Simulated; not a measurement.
Timings for ScGa7N8: r²SCAN and HSE06

The system is a periodic cell of composition ScGa7N8. A run at the HSE06 level (96 atoms, 1×1×1 k mesh) finished in 63 s, on one NVIDIA GB300 GPU and 8 threads of an Arm Neoverse V2.

Cell: 96 atoms, space group P1, edges of 9.619, 11.201 and 10.425 Å, angles of 90°, 11.70 Å³ per atom. Single points with forces, populations and analysis of states, computed with an electronic-structure code. Settings: a 1×1×1 k mesh; no spin polarisation. Each one ran with one NVIDIA GB300 GPU and 8 threads of an Arm Neoverse V2.

Method  Basis        Gap (eV)  Largest force (eV/Å)  Wall time
r²SCAN  PAW, 500 eV  2.64      0.400                 11 s
HSE06   PAW, 420 eV  3.51      0.330                 63 s

No cost ratio is given, since the runs differ in settings.

Each time is the wall time of a single run on a host shared with other jobs, which makes it rough. Other jobs may have used the GPU too. The program was a development build of December 2026, and later builds may differ in speed. Gaps are read on the k mesh, which can miss the band edges. Results belong to these settings; their convergence is not shown here.
